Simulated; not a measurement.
# How long does CCSD(T) take for C3H5Al?

C3H5Al (SMILES C[C]1=[CH][AlH]1) has 9 atoms, and is taken here as neutral and with spin multiplicity 1. A run at the CCSD(T)/def2-TZVPP level (205 basis functions) needed 59 s, on 2 threads of an Arm Neoverse V1. Every run below took under five minutes.

Neighbour distances: Al–C 1.85 to 1.86 Å, C–C 1.37 to 1.48 Å, Al–H 1.57 Å, C–H 1.09 to 1.10 Å. Single points, run with an electronic-structure code. Hardware for each run: 2 threads of an Arm Neoverse V1.

| Method | Basis | Energy (hartree) | Correlation energy (hartree) | HOMO–LUMO gap (eV) | Dipole (D) | Wall time | Notes |
| --- | --- | --- | --- | --- | --- | --- | --- |
| BLYP-D4 | def2-TZVPP (205 functions) | −359.68564 | – | 3.79 | – | 2.6 s |  |
| revPBE-D4 | def2-TZVPP (205 functions) | −359.65968 | – | 3.85 | – | 2.5 s |  |
| B97M-V | def2-TZVPP (205 functions) | −359.67836 | – | 4.28 | – | 13 s |  |
| r²SCAN-D4 | def2-TZVPP (205 functions) | −359.62661 | – | 4.40 | 0.63 | 6.5 s | also forces |
| BHLYP-D4 | def2-TZVPP (205 functions) | −359.65868 | – | 7.53 | – | 3.2 s |  |
| HSE06-D4 | def2-TZVPP (205 functions) | −359.45550 | – | 4.94 | – | 3.7 s |  |
| PBE0-D4 | def2-TZVPP (205 functions) | −359.46898 | – | 5.71 | – | 3.3 s |  |
| PBE-QIDH | def2-TZVPP (205 functions) | −359.35485 | – | – | – | 7.0 s | 8 frozen orbitals |
| MP2 | def2-QZVPP (391 functions) | −359.01193 | −0.59689 | – | – | 22 s | 8 frozen orbitals |
| RPA@PBE | def2-TZVPP (205 functions) | −359.31414 | −0.95287 | – | – | 7.0 s | 8 frozen orbitals |
| CCSD(T) | def2-TZVPP (205 functions) | −359.02427 | −0.62130 | – | – | 59 s | 8 frozen orbitals |

On like hardware and at like settings, PBE-QIDH/def2-TZVPP took about 2.7 times as long as BLYP-D4/def2-TZVPP, RPA@PBE/def2-TZVPP about 2.7 times and CCSD(T)/def2-TZVPP about 23 times. No ratio to BLYP-D4/def2-TZVPP is drawn for r²SCAN-D4/def2-TZVPP or MP2/def2-QZVPP, since the runs differ in settings.

The CCSD(T)/def2-TZVPP run was launched with `dft run in.yaml --threads 2 --pin off --events-out ev --progress --plain --max-ram 4352MiB`.

Each time is the wall time of a single run on a host shared with other jobs, which makes it rough. The times of the program are those of a development build of December 2026. Unless noted, its times include a search for a lower state from other starts. The results hold for the settings shown, and need not be converged.
